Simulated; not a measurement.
# La15ZrO24: results and run times by method

The system is a supercell of composition La15ZrO24. A run at the HSE06 level (40 atoms, 1×1×1 shifted k mesh) needed 2.5 min, on 8 threads of an AMD EPYC 9R45 (Zen 5), building on an earlier run. Every run below took under five minutes.

Cell: 40 atoms, edges of 7.881, 7.881 and 12.376 Å, angles of 90°, 90° and 120°, 16.64 Å³ per atom. Single points with forces, run with an electronic-structure code. Settings: a 1×1×1 shifted k mesh; spin-polarised; total moment held. Hardware for each run: 8 threads of an AMD EPYC 9R45 (Zen 5).
- PBE (plane waves to 550 eV with PAW (an earlier set)): 11 s; gap 0.59 eV, largest force 0.028 eV/Å, net moment 1.00 μB
- r²SCAN (plane waves to 500 eV with PAW (an earlier set)): 18 s; gap 0.74 eV, largest force 0.221 eV/Å, net moment 1.00 μB
- HSE06 (plane waves to 420 eV with PAW (an earlier set); started from an earlier run; also populations, field gradients and analysis of states): 2.5 min; gap 1.26 eV, largest force 0.342 eV/Å, net moment 1.00 μB

No ratio to PBE is drawn for r²SCAN or HSE06, since the runs differ in settings. At one k point in this cell, the results of HSE06 may be off.

The HSE06 run was launched with `dft run input.yaml --threads 8 --pin off --max-ram 19783MiB --backend cpu --events-out ev --progress --plain --runs-dir out`.

Times are wall-clock times, each measured once on a shared host, where other jobs can slow it. The times of the program are those of a development build of December 2026. With spin, its times can include a search for a lower state. Gaps lie between the cell's highest filled and lowest empty level on the k mesh. The 1×1×1 mesh is coarse, and a denser one would cost more. The results hold for the settings shown, and need not be converged.
